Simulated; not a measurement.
# What PBE and RPA@PBE cost for Zn2Cl5

Zn2Cl5 has 7 atoms, and is taken here with a charge of −1 and with spin multiplicity 1. A run at the RPA@PBE/def2-TZVPD level (332 basis functions) needed 11 s, on 4 threads of an Intel Xeon Platinum 8581C (Emerald Rapids), building on an earlier run. Every run below took under a minute.

Neighbour distances: Zn–Zn 2.77 Å, Zn–Cl 2.20 to 2.41 Å. Single points, computed with an electronic-structure code. Settings: no search from other starts. Each run used 4 threads of an Intel Xeon Platinum 8581C (Emerald Rapids).

| Method | Basis | Energy (hartree) | Correlation energy (hartree) | HOMO–LUMO gap (eV) | Wall time | Notes |
| --- | --- | --- | --- | --- | --- | --- |
| PBE-D4 | def2-TZVPD (332 functions) | −5858.83383 | – | 5.13 | 5.0 s | started from an earlier run; also forces |
| r²SCAN-D4 | def2-TZVPD (332 functions) | −5860.13737 | – | 5.88 | 7.5 s | started from an earlier run |
| HF | STO-3G (81 functions) | −5787.63668 | – | 10.61 | 0.85 s |  |
| HSE06-D4 | def2-TZVPD (332 functions) | −5859.02079 | – | 6.57 | 11 s | started from an earlier run |
| PBE0-D4 | def2-TZVPD (332 functions) | −5859.06268 | – | 7.30 | 13 s | started from an earlier run |
| ωB97M-V | def2-TZVPD (332 functions) | −5860.01283 | – | 10.50 | 26 s | started from an earlier run |
| MP2 | def2-TZVPD (332 functions) | −5855.39166 | −1.78026 | – | 11 s | 43 frozen orbitals; started from an earlier run |
| RPA@PBE | def2-TZVPD (332 functions) | −5856.05866 | −2.59177 | – | 11 s | 43 frozen orbitals; started from an earlier run |

No ratio to PBE-D4/def2-TZVPD is drawn for the higher levels, since the runs differ in settings. The highest filled level lies above zero in at least one run, where the extra charge is then held only by the finite basis.

The RPA@PBE/def2-TZVPD run was launched with `dft run in.yaml --threads 4 --pin off --events-out ev --progress --plain --max-ram 4787MiB`.

Times are wall-clock times, each measured once on a host shared with other jobs, which makes it rough. The program was a development build of December 2026, and later builds may differ in speed. Results belong to these settings; their convergence is not shown here.
